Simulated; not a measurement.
# WB31As32 at 2 levels of theory: results, times and hardware

The system is a supercell of composition WB31As32. A run at the HSE06 level (64 atoms, 1×1×1 shifted k mesh) took 65 s, on one NVIDIA GB300 GPU and 8 threads of an Arm Neoverse V2. Every run below took under five minutes.

Cell: 64 atoms, edges of 9.536 Å, angles of 90°, 13.55 Å³ per atom. Single point with forces, populations and analysis of states, run with an electronic-structure code. Settings: plane waves to 420 eV with PAW; a 1×1×1 shifted k mesh; spin-polarised; symmetry off. HSE06 took 65 s on one NVIDIA GB300 GPU and 8 threads of an Arm Neoverse V2. Result: largest force 0.150 eV/Å.

At one k point in this cell, the results of HSE06 may be off.

Starting cell: 64 atoms, edges of 9.536 Å, angles of 90°, 13.55 Å³ per atom. Its atoms' positions may differ from those above. Relaxation of the atoms, computed with an electronic-structure code. Further output: populations. Settings: plane waves to 420 eV with PAW; a 1×1×1 shifted k mesh; spin-polarised; symmetry off. PBEsol took 24 s on one NVIDIA GB300 GPU and 8 threads of an Arm Neoverse V2. Result: gap 0.10 eV, net moment 1.00 μB.

The HSE06 run was launched with `dft run in.yaml --threads 8 --pin off --max-ram 118750MiB --runs-dir r --events-out ev --progress --plain --backend cuda --devices 0,`.

Each time is the wall time of a single run on a host shared with other jobs, which makes it rough. Other jobs may have used the GPU too. The times of the program are those of a development build of December 2026. With spin, its times can include a search for a lower state. Gaps lie between the cell's highest filled and lowest empty level on the k mesh. Results belong to these settings; their convergence is not shown here.
